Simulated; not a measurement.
CH3BCl at 6 levels of theory: results, times and hardware

CH3BCl has 6 atoms, and is taken here with a charge of −1 and with spin multiplicity 1. A run at the CCSD(T)/def2-TZVPPD level (176 basis functions) finished in 35 s, on 2 threads of an Arm Neoverse V1.

Neighbour distances: B–C 1.32 Å, Cl–H 1.30 Å, C–H 1.07 Å, B–H 1.19 Å. No bond of normal length joins CH2B and HCl, which come within 3.17 Å. Single points, run with an electronic-structure code. Settings: def2-TZVPPD (176 functions). Each run used 2 threads of an Arm Neoverse V1.

Method     Energy (hartree)  Correlation energy (hartree)  HOMO–LUMO gap (eV)  Wall time  Notes
PBE-D4     −524.65101        –                             –                   2.1 s
r²SCAN-D4  −524.85641        –                             –                   4.1 s
B3LYP-D4   −524.96802        –                             –                   3.4 s
PBE0-D4    −524.69094        –                             3.00                3.3 s
ωB97M-V    −524.87065        –                             –                   9.5 s
CCSD(T)    −524.28846        −0.55390                      –                   35 s       7 frozen orbitals

On like hardware and at like settings, r²SCAN-D4 took about 1.9 times as long as PBE-D4, ωB97M-V about 4.5 times and CCSD(T) about 16 times.

The CCSD(T) run was launched with:
    dft run in.yaml --threads 2 --pin off --events-out ev --progress --plain --max-ram 4352MiB

Times are wall-clock times, each measured once on a host shared with other jobs, which makes it rough. The program was a development build of December 2026, and later builds may differ in speed. Unless noted, its times include a search for a lower state from other starts. The results hold for the settings shown, and need not be converged.
